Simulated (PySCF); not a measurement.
# What PBE0 and B3LYP cost for C4H9BCl2

C4H9BCl2 (SMILES CC(C)(C)B(Cl)Cl) has 16 atoms, and is taken here as neutral and with spin multiplicity 1. An NMR calculation at the B3LYP/pcSseg-1 level (178 basis functions) needed 49 s in PySCF, on 1 thread of an Intel Xeon at 2.5 GHz. Every run below took under five minutes.

Neighbour distances: B–Cl 1.75 to 1.76 Å, C–C 1.53 to 1.54 Å, B–C 1.58 Å, C–H 1.10 Å. NMR calculations, run with PySCF 2.14.0 (with in-house routines). Settings: pcSseg-1 (178 functions); density fitting. Each one ran with 1 thread of an Intel Xeon at 2.5 GHz.
- B3LYP: 49 s; mean C shielding 149.1 ppm, mean H shielding 30.30 ppm, HOMO–LUMO gap 6.93 eV
- PBE0 (also field gradients and fields on a grid): 76 s; mean C shielding 155.2 ppm, mean H shielding 30.20 ppm, HOMO–LUMO gap 7.31 eV

No cost ratio is given, since the runs differ in settings.

Each time is the wall time of a single run on a shared host, where other jobs can slow it. Results belong to these settings; their convergence is not shown here.
